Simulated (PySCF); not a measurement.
The cost of calculations on H4O2F

H4O2F (SMILES O.O.[F-]) has 7 atoms, and is taken here with a charge of −1 and with spin multiplicity 1. An NMR calculation at the PBE0/aug-pcSseg-2 level (248 basis functions) needed 32 s in PySCF, on 1 thread of an Arm Neoverse N1. Every run below took under a minute.

Neighbour distances: O–H 0.96 to 1.03 Å. No bond of normal length joins F, H2O and H2O, which come within 1.47 Å. NMR calculation with field gradients, computed with PySCF 2.14.0 (with in-house routines). Settings: aug-pcSseg-2 (248 functions); density fitting. PBE0 took 32 s on 1 thread of an Arm Neoverse N1. Result: mean H shielding 26.28 ppm, HOMO–LUMO gap 6.06 eV.

Another geometry was used too. Neighbour distances: O–H 0.96 to 1.03 Å. No bond of normal length joins H2O, H2O and F, which come within 1.47 Å. TDDFT calculation with polarisability, run with PySCF 2.14.0 (with in-house routines). Settings: def2-SVPD (101 functions); density fitting. CAM-B3LYP (6 singlets and 2 triplets) took 5.7 s on 1 thread of an Arm Neoverse V2. Result: lowest singlet excitation 6.70 eV, HOMO–LUMO gap 10.13 eV.

Times are wall-clock times, each measured once on a host shared with other jobs, which makes it rough. The results hold for the settings shown, and need not be converged.
